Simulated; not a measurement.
# CH4Zn: results and run times by method

CH4Zn has 6 atoms, and is taken here as neutral and with spin multiplicity 3, which need not be its ground state. A run at the CCSD(T)/def2-TZVP level (103 basis functions) took 65 s, on 2 threads of an Arm Neoverse N1. Every run below took under five minutes.

Neighbour distances: Zn–C 1.94 Å, Zn–H 1.55 Å, C–H 1.10 Å. Single points, computed with an electronic-structure code. Settings: def2-TZVP (103 functions); unrestricted; no search from other starts. Each one ran with 4 threads of an Arm Neoverse V1.
- PBE-D4 (started from an earlier run): 6.0 s; energy −1819.37726 hartree
- r²SCAN-D4 (started from an earlier run): 11 s; energy −1819.66212 hartree
- PBE0-D4: 4.6 s; energy −1819.39657 hartree

No ratio to PBE-D4 is drawn for r²SCAN-D4 or PBE0-D4, because of different settings or a start from an earlier run.

Another geometry was used too. Neighbour distances: Zn–C 2.22 Å, Zn–H 1.69 Å, C–H 1.09 to 1.10 Å. Single point, computed with an electronic-structure code. Settings: def2-TZVP (103 functions); unrestricted. CCSD(T) (6 frozen orbitals) took 65 s on 2 threads of an Arm Neoverse N1. Result: energy −1818.68823 hartree, correlation energy −0.79186 hartree.

The CCSD(T) run was launched with `dft run input.yaml --threads 2 --pin off --max-ram 5220MiB --events-out events.jsonl --progress --plain --runs-dir runs`.

Times are wall-clock times, each measured once on a host shared with other jobs, which makes it rough. The times of the program are those of a development build of December 2026. Unless noted, its times include a search for a lower state from other starts. Results belong to these settings; their convergence is not shown here.
